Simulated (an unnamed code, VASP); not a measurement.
# Cd10Zn2Se12 at 2 levels of theory: results, times and hardware

The system is an interface cell of composition Cd10Zn2Se12. A run at the HSE06 level (24 atoms, 4×3×1 k mesh) needed 38 s in the unnamed code, on one NVIDIA GB300 GPU and 8 threads of an Arm Neoverse V2.

Cell: 24 atoms, edges of 4.299, 6.080 and 25.261 Å, angles of 90°. Single point with forces, populations and analysis of states, computed with the unnamed code. Settings: plane waves to 420 eV with PAW; a 4×3×1 k mesh; no spin polarisation. HSE06 took 38 s on one NVIDIA GB300 GPU and 8 threads of an Arm Neoverse V2. Result: gap 1.53 eV, largest force 0.040 eV/Å.

The cell is the same as above. Single point with forces and stress, computed with VASP 6.6.1. Settings: plane waves to 400 eV with PAW (Cd, Se, Zn); a 6×4×1 k mesh; no spin polarisation. PBEsol result: gap 0.46 eV, largest force 0.020 eV/Å.

The HSE06 run was launched with `dft run in.yaml --threads 8 --pin off --max-ram 118750MiB --runs-dir r --events-out ev --progress --plain --backend cuda --devices 0,`.

Times are wall-clock times, each measured once on a host shared with other jobs, which makes it rough. Other jobs may have used the GPU too. The unnamed code was a development build of December 2026, and later builds may differ in speed. Gaps lie between the cell's highest filled and lowest empty level on the k mesh. Results belong to these settings; their convergence is not shown here.
